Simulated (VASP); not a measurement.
How long does r²SCAN take for K?

The system is a crystal of composition K. A run at the r²SCAN level (4 atoms, 4×4×2 k mesh) needed 8.3 min in VASP, with 1 MPI rank on an Intel Xeon Platinum 8375C (Ice Lake). Every run below took under ten minutes.

Cell: 4 atoms, space group Cmce, edges of 5.374, 5.374 and 12.087 Å, angles of 90°, 90° and 66.9°, 80.29 Å³ per atom. Single points with forces and stress, run with VASP 6.6.1. Settings: plane waves to 520 eV with PAW (K_sv); a 4×4×2 k mesh; no spin polarisation.

Method  Gap (eV)  Pressure (GPa)  Largest force (eV/Å)  Wall time  Hardware                                          Notes
PBEsol  none      −0.1            0.495                 55 s       1 MPI rank, Intel Xeon 6975P-C (Granite Rapids)   also fields on a grid
r²SCAN  none      0.0             0.464                 8.3 min    1 MPI rank, Intel Xeon Platinum 8375C (Ice Lake)

No cost ratio is given, since the runs differ in hardware and settings. The time of r²SCAN includes a first step with PBE, which took 70 s.

Each step of the r²SCAN run was launched with:
    mpirun -np 1 vasp_std > vasp.out

Times are wall-clock times, each measured once on a shared host, where other jobs can slow it. The results hold for the settings shown, and need not be converged.
